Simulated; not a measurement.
# NaAgI2 at 4 levels of theory: results, times and hardware

The system is a crystal of composition NaAgI2. A run at the HSE06 level (4 atoms, 4×4×4 k mesh) finished in 3.7 min, on 2 threads of an Arm Neoverse N1. Every run below took under five minutes.

Cell: 4 atoms, space group P4/mmm, edges of 4.428, 4.428 and 6.264 Å, angles of 90°, 30.70 Å³ per atom. Single points with forces, stress and bands on a path, computed with an electronic-structure code. Settings: no spin polarisation. Each run used 2 threads of an Arm Neoverse N1.
- PBE (plane waves to 420 eV with PAW; 6×6×4 mesh): 15 s; gap 0.81 eV, pressure 0.6 GPa
- r²SCAN (plane waves to 500 eV with PAW; 6×6×4 mesh): 22 s; gap 1.34 eV, pressure 0.0 GPa
- HSE06 (plane waves to 420 eV with PAW; 4×4×4 mesh; also fields on a grid): 3.7 min; gap 1.96 eV, pressure 0.4 GPa
- PBE0 (plane waves to 420 eV with PAW; 4×4×4 mesh): 3.8 min; gap 2.63 eV, pressure 0.3 GPa

No ratio to PBE is drawn for r²SCAN, HSE06 or PBE0, since the runs differ in settings.

Starting cell: 4 atoms, space group P4/mmm, edges of 4.462, 4.462 and 6.310 Å, angles of 90°, 31.40 Å³ per atom. Relaxation of cell and atoms, run with an electronic-structure code. Further output: fields on a grid. Settings: plane waves to 500 eV with PAW; a 6×6×4 k mesh; no spin polarisation. r²SCAN took 74 s on 2 threads of an Arm Neoverse N1. Result: relaxed volume 30.70 Å³/atom, gap 1.34 eV.

The HSE06 run was launched with `dft run input.yaml --threads 2 --pin off --max-ram 2211MiB --backend cpu --events-out ev --progress --plain --runs-dir out`.

Each time is the wall time of a single run on a host shared with other jobs, which makes it rough. The program was a development build of December 2026, and later builds may differ in speed. Gaps are read on the k mesh, which can miss the band edges. The results hold for the settings shown, and need not be converged.
